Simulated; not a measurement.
# W16O: results and run times by method

The system is a slab of composition W16O. A run at the r²SCAN level (17 atoms, 5×6×1 k mesh) needed 27 s, on one NVIDIA H100 GPU and 2 threads of an AMD EPYC 7R13 (Zen 3). Every run below took under a minute.

Cell: 17 atoms, edges of 6.320, 5.473 and 23.203 Å, angles of 90°, 90° and 54.7°. Single points with forces, computed with an electronic-structure code. Settings: a 5×6×1 k mesh; no spin polarisation. Each run used one NVIDIA H100 GPU and 2 threads of an AMD EPYC 7R13 (Zen 3).

| Method | Basis | Gap (eV) | Largest force (eV/Å) | Wall time |
| --- | --- | --- | --- | --- |
| PBE | PAW, 420 eV | none | 0.696 | 26 s |
| RPBE | PAW, 420 eV | none | 0.706 | 31 s |
| r²SCAN | PAW, 500 eV | none | 0.790 | 27 s |

No ratio to PBE is drawn for r²SCAN, since the runs differ in settings. The forces show that the atoms are well away from equilibrium.

Each time is the wall time of a single run on a shared host, where other jobs can slow it. Other jobs may have used the GPU too. The times of the program are those of a development build of December 2026. Results belong to these settings; their convergence is not shown here.
